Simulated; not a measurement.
# GaSi7O16: results and run times by method

The system is a supercell of composition GaSi7O16 with a charge of −1 per cell. A run at the HSE06 level (24 atoms, 1×1×1 shifted k mesh) finished in 6.8 s, on 8 threads of an Intel Xeon 6975P-C (Granite Rapids), building on an earlier run. Every run below took under ten seconds.

Cell: 24 atoms, edges of 8.726, 8.726 and 7.186 Å, angles of 65.7°, 65.7° and 48.6°, 15.27 Å³ per atom. Single points with forces, run with an electronic-structure code. Settings: a 1×1×1 shifted k mesh; no spin polarisation. Hardware for each run: 8 threads of an Intel Xeon 6975P-C (Granite Rapids).
- LDA (plane waves to 420 eV with PAW (an earlier set)): 1.3 s; gap 5.31 eV, largest force 0.472 eV/Å
- PBE (plane waves to 550 eV with PAW (an earlier set)): 1.5 s; gap 5.52 eV, largest force 0.022 eV/Å
- r²SCAN (plane waves to 500 eV with PAW (an earlier set)): 1.9 s; gap 6.14 eV, largest force 0.350 eV/Å
- HSE06 (plane waves to 420 eV with PAW (an earlier set); started from an earlier run; also populations and analysis of states): 6.8 s; gap 7.33 eV, largest force 0.458 eV/Å

No ratio to PBE is drawn for r²SCAN or HSE06, since the runs differ in settings. From LDA to HSE06 the gap goes from 5.31 to 7.33 eV.

The HSE06 run was launched with `dft run input.yaml --threads 8 --pin off --max-ram 18841MiB --backend cpu --events-out ev --progress --plain --runs-dir out`.

Each time is the wall time of a single run on a host shared with other jobs, which makes it rough. The times of the program are those of a development build of December 2026. Gaps lie between the cell's highest filled and lowest empty level on the k mesh. The 1×1×1 mesh is coarse, and a denser one would cost more. Results belong to these settings; their convergence is not shown here.
